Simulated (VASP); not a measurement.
# How long does r²SCAN take for KOsO3?

The system is a crystal of composition KOsO3. A run at the r²SCAN level (5 atoms, 10×10×10 k mesh) finished in 12 min in VASP, with 1 MPI rank on an Intel Xeon Platinum 8488C (Sapphire Rapids).

Cell: 5 atoms, space group Pm-3m, edges of 3.931 Å, angles of 90°, 12.15 Å³ per atom. Single points with populations and fields on a grid, run with VASP 6.6.1. Settings: a 10×10×10 k mesh; spin-polarised. Each one ran with 1 MPI rank on an Intel Xeon Platinum 8488C (Sapphire Rapids).
- PBE (plane waves to 600 eV with PAW (K_sv, O, Os)): 1.8 min; no gap, pressure −0.1 GPa
- r²SCAN (plane waves to 660 eV with PAW (K_sv, O, Os)): 12 min; no gap, pressure −5.1 GPa

No cost ratio is given, since the runs differ in settings. The time of r²SCAN includes a first step with PBE, which took 2.8 min.

Each step of the r²SCAN run was launched with `mpirun -np 1 vasp_std > vasp.out`.

Times are wall-clock times, each measured once on a host shared with other jobs, which makes it rough. The results hold for the settings shown, and need not be converged.
